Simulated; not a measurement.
# How long does HSE06 take for Mg15O16?

The system is a supercell of composition Mg15O16 with a charge of −1 per cell. A run at the HSE06 level (31 atoms, 1×1×1 shifted k mesh) needed 21 s, on 8 threads of an Intel Xeon 6975P-C (Granite Rapids).

Cell: 31 atoms, edges of 7.369 Å, angles of 109.5°, 9.94 Å³ per atom. Single points with forces, run with an electronic-structure code. Settings: a 1×1×1 shifted k mesh; spin-polarised; total moment held. Hardware for each run: 8 threads of an Intel Xeon 6975P-C (Granite Rapids).
- LDA (plane waves to 420 eV with PAW (an earlier set)): 1.8 s; gap 0.07 eV, largest force 0.196 eV/Å, net moment 1.00 μB
- PBEsol (plane waves to 420 eV with PAW (an earlier set)): 1.9 s; gap 0.08 eV, largest force 0.072 eV/Å, net moment 1.00 μB
- r²SCAN (plane waves to 500 eV with PAW (an earlier set)): 3.3 s; gap 0.17 eV, largest force 0.106 eV/Å, net moment 1.00 μB
- HSE06 (plane waves to 420 eV with PAW (an earlier set)): 21 s; gap 0.80 eV, largest force 0.236 eV/Å, net moment 1.00 μB

No ratio to LDA is drawn for r²SCAN or HSE06, because of different settings or searches for a lower state. The gap is 0.73 eV wider with HSE06 than with LDA. At one k point in this cell, the results of HSE06 may be off.

The HSE06 run was launched with `dft run input.yaml --threads 8 --pin off --max-ram 18841MiB --backend cpu --events-out ev --progress --plain --runs-dir out`.

Each time is the wall time of a single run on a host shared with other jobs, which makes it rough. The program was a development build of December 2026, and later builds may differ in speed. With spin, its times can include a search for a lower state. Gaps lie between the cell's highest filled and lowest empty level on the k mesh. The 1×1×1 mesh is coarse, and a denser one would cost more. Results belong to these settings; their convergence is not shown here.
